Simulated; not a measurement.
# The cost of calculations on C4B

C4B has 5 atoms, and is taken here with a charge of −1 and with spin multiplicity 1. A run at the PBE0-D4/def2-TZVPD level (185 basis functions) needed 1.4 s, on 4 threads of an Intel Xeon Platinum 8259CL (Cascade Lake), building on an earlier run. Every run below took under ten seconds.

Neighbour distances: C–C 1.28 to 1.30 Å, B–C 1.38 Å. Single points, run with an electronic-structure code. Settings: def2-TZVPD (185 functions); no search from other starts; started from an earlier run. Each one ran with 4 threads of an Intel Xeon Platinum 8259CL (Cascade Lake).
- PBE-D4: 1.1 s; energy −176.91035 hartree, HOMO–LUMO gap 1.20 eV
- r²SCAN-D4: 1.7 s; energy −177.02754 hartree, HOMO–LUMO gap 1.54 eV
- PBE0-D4: 1.4 s; energy −176.90400 hartree, HOMO–LUMO gap 3.20 eV

No ratio to PBE-D4 is drawn for r²SCAN-D4 or PBE0-D4, because of a start from an earlier run.

The PBE0-D4 run was launched with `dft run in.yaml --threads 4 --pin off --events-out ev --progress --plain --max-ram 3916MiB`.

Times are wall-clock times, each measured once on a shared host, where other jobs can slow it. The program was a development build of December 2026, and later builds may differ in speed. The results hold for the settings shown, and need not be converged.
